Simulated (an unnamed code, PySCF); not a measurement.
# C7H16O at 3 levels of theory: results, times and hardware

C7H16O (SMILES CCCOC(C)(C)C) has 24 atoms, and is taken here as neutral and with spin multiplicity 1. An NMR calculation at the PBE0/pcSseg-1 level (216 basis functions) finished in PySCF, on 1 thread of an Arm Neoverse V1.

Neighbour distances: C–O 1.41 to 1.43 Å, C–C 1.52 to 1.54 Å, C–H 1.09 to 1.10 Å. Single points, run with the unnamed code. Each run used 4 threads of an Intel Xeon Platinum 8259CL (Cascade Lake).
- r²SCAN-D4 (def2-SVP, 192 functions; no search from other starts): 2.9 s; energy −351.12904 hartree
- HF (STO-3G, 56 functions): 0.46 s; energy −345.03750 hartree

No ratio is drawn from the two times, since the runs differ in settings.

Another geometry was used too. Neighbour distances: C–O 1.40 to 1.42 Å, C–C 1.52 to 1.53 Å, C–H 1.10 to 1.11 Å. NMR calculation, run with PySCF 2.14.0 (with in-house routines). Settings: pcSseg-1 (216 functions); density fitting; continuum solvent, acetonitrile; PBE0 on 1 thread of an Arm Neoverse V1. Result: mean C shielding 147.8 ppm, mean H shielding 29.81 ppm, HOMO–LUMO gap 8.76 eV.

The r²SCAN-D4/def2-SVP run was launched with `dft run input.yaml --threads 4 --pin off --max-ram 8700MiB --events-out events.jsonl --progress --plain --runs-dir runs`.

Times are wall-clock times, each measured once on a shared host, where other jobs can slow it. The times of the unnamed code are those of a development build of December 2026. Unless noted, its times include a search for a lower state from other starts. Results belong to these settings; their convergence is not shown here.
